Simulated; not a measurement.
B7 at 10 levels of theory: results, times and hardware

B7 has 7 atoms, and is taken here with a charge of −1 and with spin multiplicity 1. A run at the CCSD(T)/def2-TZVPPD level (259 basis functions) needed 9.3 min, on 4 threads of an Arm Neoverse V2, building on an earlier run. Every run below took under ten minutes.

Neighbour distances: B–B 1.58 to 1.77 Å. Single points, computed with an electronic-structure code. Settings: no search from other starts.

Method      Basis                        Energy (hartree)  Correlation energy (hartree)  HOMO–LUMO gap (eV)  Wall time  Hardware                          Notes
BLYP-D4     def2-TZVPD (259 functions)   −173.74635        –                             1.41                2.8 s      4 threads, Arm Neoverse V2        started from an earlier run
PBE-D4      def2-TZVPD (259 functions)   −173.56098        –                             1.42                2.6 s      4 threads, Arm Neoverse V2        started from an earlier run
r²SCAN-D4   def2-TZVPD (259 functions)   −173.70993        –                             1.69                3.6 s      4 threads, AMD EPYC 7B13 (Zen 3)  started from an earlier run
HF          6-31G (63 functions)         −172.38580        –                             7.78                0.25 s     4 threads, Arm Neoverse V2
HSE06-D4    def2-TZVPD (259 functions)   −173.56517        –                             2.20                3.6 s      4 threads, Arm Neoverse V2        started from an earlier run
PBE0-D4     def2-TZVPD (259 functions)   −173.57759        –                             2.94                3.4 s      4 threads, Arm Neoverse V2        started from an earlier run
r²SCANh-D4  def2-TZVPD (259 functions)   −173.70099        –                             2.26                6.0 s      4 threads, Arm Neoverse V2        started from an earlier run
MP2         def2-TZVPD (259 functions)   −173.26444        −0.71713                      –                   4.1 s      4 threads, Arm Neoverse V2        7 frozen orbitals; started from an earlier run
RPA@PBE     def2-TZVPD (259 functions)   −173.63984        −1.14194                      –                   6.5 s      4 threads, Arm Neoverse V2        7 frozen orbitals; started from an earlier run
CCSD(T)     def2-TZVPPD (259 functions)  −173.32568        −0.77836                      –                   9.3 min    4 threads, Arm Neoverse V2        7 frozen orbitals; started from an earlier run

No ratio to PBE-D4/def2-TZVPD is drawn for the higher levels, because of different hardware or settings or a start from an earlier run.

The CCSD(T)/def2-TZVPPD run was launched with:
    dft run in.yaml --threads 4 --pin off --events-out ev --progress --plain --max-ram 4787MiB

Each time is the wall time of a single run on a shared host, where other jobs can slow it. The times of the program are those of a development build of December 2026. The results hold for the settings shown, and need not be converged.
